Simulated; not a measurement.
# What HF and r²SCAN cost for AlSnSiH6

AlSnSiH6 has 9 atoms, and is taken here as neutral and with spin multiplicity 2. A run at the r²SCAN-D4/def2-SVP level (92 basis functions) finished in 4.2 s, on 2 threads of an Arm Neoverse V2.

Neighbour distances include: Sn–Si 3.02 Å, Al–Sn 2.94 Å, Al–Si 2.50 Å, Si–H 1.49 to 1.56 Å. No bond of normal length joins AlSnSiH5 and H, which come within 2.13 Å. Single points, run with an electronic-structure code. Settings: unrestricted. Each one ran with 2 threads of an Arm Neoverse V2.

| Method | Basis | Energy (hartree) | Wall time | Notes |
| --- | --- | --- | --- | --- |
| r²SCAN-D4 | def2-SVP (92 functions) | −749.54103 | 4.2 s | no search from other starts; core potential |
| HF | STO-3G (51 functions) | −6491.11367 | 5.4 s |  |

No ratio is drawn from the two times, since the runs differ in settings. ⟨S²⟩ of the unrestricted determinant reaches 1.42, against 0.75 for a pure spin state.

The r²SCAN-D4/def2-SVP run was launched with `dft run input.yaml --threads 2 --pin off --max-ram 4350MiB --events-out events.jsonl --progress --plain --runs-dir runs`.

Times are wall-clock times, each measured once on a host shared with other jobs, which makes it rough. The program was a development build of December 2026, and later builds may differ in speed. Unless noted, its times include a search for a lower state from other starts. The results hold for the settings shown, and need not be converged.
